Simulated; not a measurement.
# The cost of calculations on CH3S

CH3S (SMILES [CH][SH2]) has 5 atoms, and is taken here as neutral and with spin multiplicity 2. A run at the CCSD(T)/def2-TZVPP level (115 basis functions) needed 43 s, on 1 thread of an Intel Xeon at 2.5 GHz (Skylake/Cascade Lake). Every run below took under five minutes.

Neighbour distances: C–S 1.70 Å, S–H 1.36 to 1.41 Å, C–H 1.10 Å. Single points, run with an electronic-structure code. Settings: unrestricted. Each run used 1 thread of an Intel Xeon at 2.5 GHz (Skylake/Cascade Lake).
- r²SCAN-D4 (def2-SVP, 47 functions; no search from other starts): 3.3 s; energy −437.70707 hartree
- HF (STO-3G, 17 functions): 0.37 s; energy −432.05790 hartree

No cost ratio is given, since the runs differ in settings.

Neighbour distances at the start: C–S 1.72 Å, S–H 1.35 to 1.38 Å, C–H 1.16 Å. Geometry optimisation, run with an electronic-structure code. Settings: def2-SVP (47 functions); unrestricted. CAM-B3LYP-D4 took 2.1 min on 1 thread of an Intel Xeon at 2.7 GHz. Result: energy −437.71032 hartree, dipole 2.00 D.

Another geometry was used too. Neighbour distances: C–S 1.72 Å, S–H 1.36 to 1.41 Å, C–H 1.11 Å. Single point, computed with an electronic-structure code. Settings: def2-TZVPP (115 functions); unrestricted. CCSD(T) (6 frozen orbitals) took 43 s on 1 thread of an Intel Xeon at 2.5 GHz (Skylake/Cascade Lake). Result: energy −437.38870 hartree, correlation energy −0.38666 hartree.

The CCSD(T)/def2-TZVPP run was launched with `dft run input.yaml --threads 1 --pin off --max-ram 2610MiB --events-out events.jsonl --progress --plain --runs-dir runs`.

Times are wall-clock times, each measured once on a host shared with other jobs, which makes it rough. The times of the program are those of a development build of December 2026. Unless noted, its times include a search for a lower state from other starts. The results hold for the settings shown, and need not be converged.
